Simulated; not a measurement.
# How long does HSE06 take for LiGa31As32?

The system is a supercell of composition LiGa31As32 with a charge of −2 per cell. A run at the HSE06 level (64 atoms, 1×1×1 shifted k mesh) took 39 s, on one NVIDIA GB200 GPU and 8 threads of an Arm Neoverse V2. Every run below took under a minute.

Cell: 64 atoms, edges of 11.320 Å, angles of 90°, 22.67 Å³ per atom. Single point with forces, populations and analysis of states, computed with an electronic-structure code. Settings: plane waves to 420 eV with PAW; a 1×1×1 shifted k mesh; no spin polarisation; symmetry off. HSE06 took 39 s on one NVIDIA GB200 GPU and 8 threads of an Arm Neoverse V2. Result: largest force 0.086 eV/Å.

At one k point in this cell, the results of HSE06 may be off.

Starting cell: 64 atoms, edges of 11.320 Å, angles of 90°, 22.67 Å³ per atom. Its atoms' positions may differ from those above. Relaxation of the atoms, run with an electronic-structure code. Further output: populations. Settings: plane waves to 420 eV with PAW; a 1×1×1 shifted k mesh; no spin polarisation; symmetry off. PBEsol took 4.7 s on one NVIDIA GB200 GPU and 8 threads of an Arm Neoverse V2. Result: gap 1.21 eV.

The HSE06 run was launched with `dft run in.yaml --threads 8 --pin off --max-ram 118750MiB --runs-dir r --events-out ev --progress --plain --backend cuda --devices 0, --max-vram 170GiB`.

Each time is the wall time of a single run on a shared host, where other jobs can slow it. Other jobs may have used the GPU too. The times of the program are those of a development build of December 2026. Gaps lie between the cell's highest filled and lowest empty level on the k mesh. Results belong to these settings; their convergence is not shown here.
